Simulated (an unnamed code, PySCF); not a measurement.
# Timings for C2H5BO: PBE, CCSD(T) and more

C2H5BO (SMILES BC=CO) has 9 atoms, and is taken here as neutral and with spin multiplicity 1. A run at the CCSD(T)/def2-QZVPP level (378 basis functions) needed 14 s in the unnamed code, on one NVIDIA H100 GPU and 2 threads of an AMD EPYC 7R13 (Zen 3).

Neighbour distances include: C–O 1.34 Å, C–C 1.35 Å, B–C 1.52 Å, O–H 0.96 Å. Single points, computed with the unnamed code.

| Method | Basis | Energy (hartree) | Correlation energy (hartree) | HOMO–LUMO gap (eV) | Dipole (D) | Wall time | Hardware | Notes |
| --- | --- | --- | --- | --- | --- | --- | --- | --- |
| PBE-D4 | def2-TZVPP (194 functions) | −179.09570 | – | 3.74 | 3.87 | 1.7 s | 2 threads, AMD EPYC 7R13 (Zen 3) | also forces |
| r²SCAN-D4 | def2-TZVPP (194 functions) | −179.21859 | – | 4.17 | 3.83 | 3.0 s | 2 threads, AMD EPYC 7R13 (Zen 3) | also forces |
| B3LYP-D4 | def2-TZVPP (194 functions) | −179.34375 | – | 5.32 | 3.75 | 2.5 s | 2 threads, AMD EPYC 7R13 (Zen 3) | also forces |
| PBE0-D4 | def2-TZVPP (194 functions) | −179.11016 | – | 5.75 | – | 1.7 s | 2 threads, AMD EPYC 7R13 (Zen 3) |  |
| ωB97M-V | def2-TZVPP (194 functions) | −179.24369 | – | 9.91 | 3.71 | 6.0 s | 2 threads, AMD EPYC 7R13 (Zen 3) | also forces |
| B2PLYP | def2-TZVPP (194 functions) | −179.17428 | – | – | – | 3.2 s | 2 threads, AMD EPYC 7R13 (Zen 3) | 4 frozen orbitals |
| CCSD(T) | def2-TZVPP (194 functions) | −178.94719 | −0.71940 | – | – | 2.0 s | 1 × NVIDIA H100 + 2 threads, AMD EPYC 7R13 (Zen 3) | 4 frozen orbitals |
| CCSD(T) | def2-QZVPP (378 functions) | −178.99706 | −0.76085 | – | – | 14 s | 1 × NVIDIA H100 + 2 threads, AMD EPYC 7R13 (Zen 3) | 4 frozen orbitals |

At the same numerical settings on the same kind of machine, r²SCAN-D4/def2-TZVPP took about 1.8 times as long as PBE-D4/def2-TZVPP, and ωB97M-V/def2-TZVPP about 3.6 times. No ratio to PBE-D4/def2-TZVPP is drawn for some of the others, since the runs differ in hardware or settings.

Another geometry was used too. Neighbour distances include: C–O 1.34 Å, C–C 1.35 Å, B–C 1.51 Å, O–H 0.96 Å. The geometry need not be a minimum. Single points, run with PySCF 2.14.0. Each run used 1 thread of an Intel Xeon at 2.5 GHz (Skylake/Cascade Lake).

| Method | Basis | Energy (hartree) | Correlation energy (hartree) | HOMO–LUMO gap (eV) | Dipole (D) | Notes |
| --- | --- | --- | --- | --- | --- | --- |
| PBE | 3-21G (46 functions) | −178.02290 | – | 4.05 | 3.90 | also forces |
| TPSS | 6-31G** (81 functions) | −179.28877 | – | 4.25 | 3.51 | also forces |
| HF | def2-SVP (81 functions) | −178.02436 | – | 12.17 | 3.16 | also forces |
| PBE0 | def2-SVP (81 functions) | −178.90670 | – | 6.08 | 3.43 | also forces |
| MP2 | ccECP-cc-pVDZ (77 functions) | −32.86956 | −0.51311 | – | – | core potential |

The CCSD(T)/def2-QZVPP run was launched with `dft run in.yaml --threads 2 --pin off --events-out ev --progress --plain --max-ram 20480MiB --backend cuda --devices 0, --max-vram 18GiB`.

Times are wall-clock times, each measured once on a host shared with other jobs, which makes it rough. Other jobs may have used the GPU too. The unnamed code was a development build of December 2026, and later builds may differ in speed. Unless noted, its times include a search for a lower state from other starts. The results hold for the settings shown, and need not be converged.
